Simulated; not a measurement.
# How long does r²SCAN take for RbRh2P2?

The system is a crystal of composition RbRh2P2. A relaxation of cell and atoms at the r²SCAN level (5 atoms, 12×12×12 k mesh) needed 3.6 min, on 1 thread of an Arm Neoverse V1. Every run below took under five minutes.

Starting cell: 5 atoms, space group I4/mmm, edges of 7.429 Å, angles of 149.5°, 149.5° and 43.7°, 21.09 Å³ per atom. Relaxations of cell and atoms, computed with an electronic-structure code. Settings: no spin polarisation.

| Method | Basis | k mesh | Relaxed volume (Å³/atom) | Gap (eV) | Wall time | Hardware |
| --- | --- | --- | --- | --- | --- | --- |
| PBE | PAW, 420 eV | 14×14×14 | 21.52 | none | 2.8 min | 1 thread, Arm Neoverse V2 |
| r²SCAN | PAW, 500 eV | 12×12×12 | 21.07 | none | 3.6 min | 1 thread, Arm Neoverse V1 |

No cost ratio is given, since the runs differ in hardware and settings.

The r²SCAN run was launched with `dft run input.yaml --threads 1 --pin off --max-ram 2560MiB --backend cpu --events-out ev --progress --plain --runs-dir out`.

Times are wall-clock times, each measured once on a shared host, where other jobs can slow it. The program was a development build of December 2026, and later builds may differ in speed. The results hold for the settings shown, and need not be converged.
